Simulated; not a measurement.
# How long does PBE0 take for Cd6O6?

Cd6O6 has 12 atoms, and is taken here as neutral and with spin multiplicity 1. A run at the PBE0-D4/def2-TZVP level (426 basis functions) took 17 s, on 4 threads of an AMD EPYC 9R45 (Zen 5), building on an earlier run. Every run below took under a minute.

Neighbour distances: Cd–Cd 2.75 to 3.26 Å, Cd–O 2.13 to 2.52 Å, O–O 1.39 to 1.43 Å. Single points, run with an electronic-structure code. Settings: def2-TZVP (426 functions); no search from other starts; core potential; started from an earlier run. Each run used 4 threads of an AMD EPYC 9R45 (Zen 5).

| Method | Energy (hartree) | HOMO–LUMO gap (eV) | Dipole (D) | Wall time | Notes |
| --- | --- | --- | --- | --- | --- |
| PBE-D4 | −1457.55767 | 0.96 | 0.79 | 6.0 s | also forces |
| r²SCAN-D4 | −1458.07393 | 1.18 | – | 9.5 s |  |
| PBE0-D4 | −1457.41106 | 2.34 | – | 17 s |  |

No ratio to PBE-D4 is drawn for r²SCAN-D4 or PBE0-D4, since the runs differ in settings.

The PBE0-D4 run was launched with `dft run in.yaml --threads 4 --pin off --events-out ev --progress --plain --max-ram 6963MiB`.

Each time is the wall time of a single run on a shared host, where other jobs can slow it. The program was a development build of December 2026, and later builds may differ in speed. The results hold for the settings shown, and need not be converged.
